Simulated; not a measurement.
# What PBE and CCSD(T) cost for B10

B10 has 10 atoms, and is taken here as neutral and with spin multiplicity 1. A run at the CCSD(T)/def2-SVP level (140 basis functions) needed 18 s, on 4 threads of an Arm Neoverse V2, building on an earlier run. Every run below took under a minute.

Neighbour distances: B–B 1.55 to 1.99 Å. Single points, run with an electronic-structure code. Settings: no search from other starts. Hardware for each run: 4 threads of an Arm Neoverse V2.

| Method | Basis | Energy (hartree) | Correlation energy (hartree) | HOMO–LUMO gap (eV) | Dipole (D) | Wall time | Notes |
| --- | --- | --- | --- | --- | --- | --- | --- |
| PBE-D4 | def2-TZVP (310 functions) | −247.87850 | – | 0.64 | – | 3.3 s | started from an earlier run |
| revPBE-D4 | def2-TZVP (310 functions) | −248.23959 | – | 0.65 | – | 3.2 s | started from an earlier run |
| r²SCAN-D4 | def2-TZVP (310 functions) | −248.08935 | – | 0.76 | 1.51 | 8.0 s | started from an earlier run; also forces |
| HF | 6-31G (90 functions) | −246.29051 | – | 6.55 | – | 0.50 s |  |
| B3LYP-D4 | def2-TZVP (310 functions) | −248.26482 | – | 1.66 | – | 4.8 s | started from an earlier run |
| PBE0-D4 | def2-TZVP (310 functions) | −247.89789 | – | 1.90 | – | 6.5 s | started from an earlier run |
| MP2 | def2-TZVP (310 functions) | −247.43397 | −0.95930 | – | – | 8.0 s | 10 frozen orbitals; started from an earlier run |
| CCSD(T) | def2-SVP (140 functions) | −247.13953 | −0.92268 | – | – | 18 s | 10 frozen orbitals; started from an earlier run |

No ratio to PBE-D4/def2-TZVP is drawn for the higher levels, because of different settings or a start from an earlier run.

The CCSD(T)/def2-SVP run was launched with `dft run in.yaml --threads 4 --pin off --events-out ev --progress --plain --max-ram 6963MiB`.

Each time is the wall time of a single run on a shared host, where other jobs can slow it. The program was a development build of December 2026, and later builds may differ in speed. Results belong to these settings; their convergence is not shown here.
